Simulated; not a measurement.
# What RPBE and BHLYP cost for SnSiF6

SnSiF6 has 8 atoms, and is taken here with a charge of −1 and with spin multiplicity 2. A run at the BHLYP-D4/def2-TZVPP level (278 basis functions) finished in 10 s, on 8 threads of an Arm Neoverse V2. Every run below took under a minute.

Neighbour distances: Sn–Si 2.56 Å, Sn–F 1.89 Å, Si–F 1.57 Å. Single points with forces, run with an electronic-structure code. Settings: core potential. Each run used 8 threads of an Arm Neoverse V2.

| Method | Basis | Energy (hartree) | Wall time | Notes |
| --- | --- | --- | --- | --- |
| RPBE | def2-SVP (128 functions) | −1102.47401 | 6.5 s | restricted open-shell |
| BHLYP-D4 | def2-TZVPP (278 functions) | −1103.19054 | 10 s | unrestricted; density fitting |

No ratio is drawn from the two times, since the runs differ in settings.

The BHLYP-D4/def2-TZVPP run was launched with `dft run in.yaml --threads 8 --pin off --events-out ev --progress --plain --max-ram 18278MiB`.

Each time is the wall time of a single run on a host shared with other jobs, which makes it rough. The program was a development build of December 2026, and later builds may differ in speed. Unless noted, its times include a search for a lower state from other starts. Results belong to these settings; their convergence is not shown here.
